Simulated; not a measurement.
# CH6ClGaSi: results and run times by method

CH6ClGaSi (SMILES C[SiH2][GaH][Cl]) has 10 atoms, and is taken here as neutral and with spin multiplicity 1. A run at the CCSD(T)/def2-TZVPP level (247 basis functions) finished in 6.2 min, on 2 threads of an Intel Xeon Platinum 8375C (Ice Lake). Every run below took under ten minutes.

Neighbour distances include: Ga–Cl 2.16 Å, Ga–Si 2.41 Å, Si–C 1.88 Å, Ga–H 1.57 Å. Single points, computed with an electronic-structure code. Each run used 2 threads of an Intel Xeon Platinum 8375C (Ice Lake).

| Method | Basis | Energy (hartree) | Correlation energy (hartree) | HOMO–LUMO gap (eV) | Dipole (D) | Wall time | Notes |
| --- | --- | --- | --- | --- | --- | --- | --- |
| BLYP-D4 | def2-TZVPP (247 functions) | −2716.40898 | – | 3.65 | – | 4.1 s |  |
| revPBE-D4 | def2-TZVPP (247 functions) | −2716.08418 | – | 3.77 | – | 4.1 s |  |
| B97M-V | def2-TZVPP (247 functions) | −2715.80401 | – | 4.08 | – | 14 s |  |
| r²SCAN-D4 | def2-TZVPP (247 functions) | −2716.26991 | – | 4.14 | 3.20 | 8.0 s | also forces |
| HSE06-D4 | def2-TZVPP (247 functions) | −2715.77188 | – | 4.83 | – | 6.5 s |  |
| PBE0-D4 | def2-TZVPP (247 functions) | −2715.79013 | – | 5.58 | – | 6.0 s |  |
| r²SCANh-D4 | def2-TZVPP (247 functions) | −2716.25547 | – | 4.83 | – | 9.5 s |  |
| B2PLYP | def2-TZVPP (247 functions) | −2715.70196 | – | – | – | 12 s | 20 frozen orbitals |
| MP2 | def2-QZVPP (466 functions) | −2714.21661 | −1.00537 | – | – | 43 s | 20 frozen orbitals |
| RPA@PBE | def2-TZVPP (247 functions) | −2714.30392 | −1.22449 | – | – | 8.5 s | 20 frozen orbitals |
| CCSD(T) | def2-TZVPP (247 functions) | −2713.94580 | −0.79833 | – | – | 6.2 min | 20 frozen orbitals |

With matching settings and hardware, B2PLYP/def2-TZVPP took about 2.8 times as long as BLYP-D4/def2-TZVPP, RPA@PBE/def2-TZVPP about 2.1 times and CCSD(T)/def2-TZVPP about 92 times. No ratio to BLYP-D4/def2-TZVPP is drawn for r²SCAN-D4/def2-TZVPP or MP2/def2-QZVPP, since the runs differ in settings.

The CCSD(T)/def2-TZVPP run was launched with `dft run in.yaml --threads 2 --pin off --events-out ev --progress --plain --max-ram 4352MiB`.

Times are wall-clock times, each measured once on a shared host, where other jobs can slow it. The program was a development build of December 2026, and later builds may differ in speed. Unless noted, its times include a search for a lower state from other starts. Results belong to these settings; their convergence is not shown here.
